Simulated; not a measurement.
# C28H12ClMnN4 at 3 levels of theory: results, times and hardware

C28H12ClMnN4 has 46 atoms, and is taken here with a charge of +1 and with spin multiplicity 6, which need not be its ground state. A run at the PBE0-D4/def2-TZVP level (1146 basis functions) finished in 35 s, on one NVIDIA H100 GPU and 4 threads of an AMD EPYC 7R13 (Zen 3). Every run below took under a minute.

Neighbour distances include: Mn–Cl 2.27 Å, Mn–N 2.04 Å, C–N 1.38 Å, C–C 1.23 to 1.44 Å. Single points, run with an electronic-structure code. Settings: def2-TZVP (1146 functions); unrestricted; no search from other starts; density fitting. Each run used one NVIDIA H100 GPU and 4 threads of an AMD EPYC 7R13 (Zen 3).
- PBE-D4 (started from an earlier run): 20 s; energy −2902.63449 hartree
- r²SCAN-D4 (started from an earlier run): 24 s; energy −2903.81738 hartree
- PBE0-D4: 35 s; energy −2902.69656 hartree

No ratio to PBE-D4 is drawn for r²SCAN-D4 or PBE0-D4, because of different settings or a start from an earlier run.

The PBE0-D4 run was launched with `dft run in.yaml --threads 4 --pin off --events-out ev --progress --plain --max-ram 66560MiB --backend cuda --devices 0, --max-vram 37GiB`.

Each time is the wall time of a single run on a host shared with other jobs, which makes it rough. Other jobs may have used the GPU too. The times of the program are those of a development build of December 2026. Results belong to these settings; their convergence is not shown here.
